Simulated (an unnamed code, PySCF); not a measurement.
# Timings for C3H11BS: KT2, PBE0

C3H11BS has 16 atoms, and is taken here as neutral and with spin multiplicity 1. An NMR calculation at the PBE0/pcSseg-1 level (147 basis functions) finished in 49 s in PySCF, on 1 thread of an AMD EPYC.

Neighbour distances: B–C 1.60 Å, S–H 1.35 Å, C–H 1.10 to 1.11 Å. No bond of normal length joins C3H9B and H2S, which come within 2.40 Å. NMR calculations, run with PySCF 2.14.0 (with in-house routines). Settings: pcSseg-1 (147 functions); density fitting. Hardware for each run: 1 thread of an AMD EPYC.
- KT2: 60 s; mean C shielding 168.4 ppm, mean H shielding 30.54 ppm, HOMO–LUMO gap 5.86 eV
- PBE0 (also field gradients and fields on a grid): 49 s; mean C shielding 169.4 ppm, mean H shielding 30.62 ppm, HOMO–LUMO gap 8.14 eV

No cost ratio is given, since the runs differ in settings.

Another geometry was used too. Neighbour distances: B–C 1.58 Å, S–H 1.33 Å, C–H 1.09 Å. No bond of normal length joins C3H9B and H2S, which come within 2.70 Å. Single point, computed with the unnamed code. Settings: def2-SVP (129 functions); no search from other starts. r²SCAN-D4 result: energy −543.63356 hartree, HOMO–LUMO gap 5.15 eV.

The r²SCAN-D4/def2-SVP run was launched with `dft run input.yaml --threads 2 --pin off --max-ram 6090MiB --events-out events.jsonl --progress --plain --runs-dir runs`.

Each time is the wall time of a single run on a shared host, where other jobs can slow it. The unnamed code was a development build of December 2026. The results hold for the settings shown, and need not be converged.
